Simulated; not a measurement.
# Timings for C3HN: HF and r²SCAN

C3HN has 5 atoms, and is taken here with a charge of −1 and with spin multiplicity 2. A run at the r²SCAN-D4/def2-SVPD level (88 basis functions) finished in 2.3 s, on 2 threads of an Arm Neoverse V1.

Neighbour distances: C–N 1.16 Å, C–C 1.20 Å, C–H 1.11 Å. No bond of normal length joins C2H and CN, which come within 1.70 Å. Single points, computed with an electronic-structure code. Settings: unrestricted. Each one ran with 2 threads of an Arm Neoverse V1.
- r²SCAN-D4 (def2-SVPD, 88 functions; no search from other starts): 2.3 s; energy −169.26027 hartree
- HF (STO-3G, 21 functions): 0.20 s; energy −166.16047 hartree

No cost ratio is given, since the runs differ in settings. ⟨S²⟩ of the unrestricted determinant reaches 1.23, against 0.75 for a pure spin state.

The r²SCAN-D4/def2-SVPD run was launched with `dft run input.yaml --threads 2 --pin off --max-ram 4350MiB --events-out events.jsonl --progress --plain --runs-dir runs`.

Each time is the wall time of a single run on a host shared with other jobs, which makes it rough. The program was a development build of December 2026, and later builds may differ in speed. Unless noted, its times include a search for a lower state from other starts. The results hold for the settings shown, and need not be converged.
